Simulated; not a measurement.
# How long does B2PLYP take for HfH3SeO2F?

HfH3SeO2F has 8 atoms, and is taken here with a charge of −1 and with spin multiplicity 2. A run at the B2PLYP/x2c-TZVPPall level (280 basis functions) needed 2.2 min, on 4 threads of an Intel Xeon Platinum 8259CL (Cascade Lake). Every run below took under five minutes.

Neighbour distances include: Hf–Se 2.61 Å, Hf–F 1.93 Å, Hf–O 1.92 Å, Se–H 1.48 Å. Single point, computed with an electronic-structure code. Settings: def2-TZVPD (247 functions); unrestricted; no search from other starts; core potential. PBE0 took 36 s on 2 threads of an AMD EPYC (Zen 3). Result: energy −2701.49870 hartree.

Another geometry was used too. Neighbour distances include: Hf–Se 2.60 Å, Hf–F 1.91 Å, Hf–O 1.90 to 1.91 Å, Se–H 1.47 Å. Single point with forces, computed with an electronic-structure code. Settings: x2c-TZVPPall (280 functions); unrestricted. B2PLYP (35 frozen orbitals) took 2.2 min on 4 threads of an Intel Xeon Platinum 8259CL (Cascade Lake). Result: energy −17761.18611 hartree.

The B2PLYP/x2c-TZVPPall run was launched with `dft run in.yaml --threads 4 --pin off --events-out ev --progress --plain --max-ram 10444MiB`.

Each time is the wall time of a single run on a host shared with other jobs, which makes it rough. The times of the program are those of a development build of December 2026. Unless noted, its times include a search for a lower state from other starts. The results hold for the settings shown, and need not be converged.
